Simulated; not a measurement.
How long does HSE06 take for In16P16HF?

The system is a slab of composition In16P16HF. A run at the HSE06-D3(BJ) level (34 atoms, 2×2×1 k mesh) needed 13 min, on 8 threads of an Intel Xeon Platinum 8488C (Sapphire Rapids).

Cell: 34 atoms, edges of 8.300, 11.738 and 21.725 Å, angles of 90°. Single points, run with an electronic-structure code. Settings: a 2×2×1 k mesh; no spin polarisation. Each run used 8 threads of an Intel Xeon Platinum 8488C (Sapphire Rapids).

Method        Basis        Gap (eV)  Largest force (eV/Å)  Wall time  Notes
PBE-D3(BJ)    PAW, 420 eV  0.77      1.296                 16 s       also forces
r²SCAN+rVV10  PAW, 500 eV  0.99      1.520                 2.9 min    also forces
HSE06-D3(BJ)  PAW, 420 eV  1.36      –                     13 min

No ratio to PBE-D3(BJ) is drawn for r²SCAN+rVV10 or HSE06-D3(BJ), since the runs differ in settings. From PBE-D3(BJ) to HSE06-D3(BJ) the gap goes from 0.77 to 1.36 eV. The forces show that the atoms are well away from equilibrium.

The HSE06-D3(BJ) run was launched with:
    dft run input.yaml --threads 8 --pin off --max-ram 15360MiB --backend cpu --events-out ev --progress --plain --runs-dir out

Times are wall-clock times, each measured once on a host shared with other jobs, which makes it rough. The program was a development build of December 2026, and later builds may differ in speed. Gaps lie between the cell's highest filled and lowest empty level on the k mesh. The results hold for the settings shown, and need not be converged.
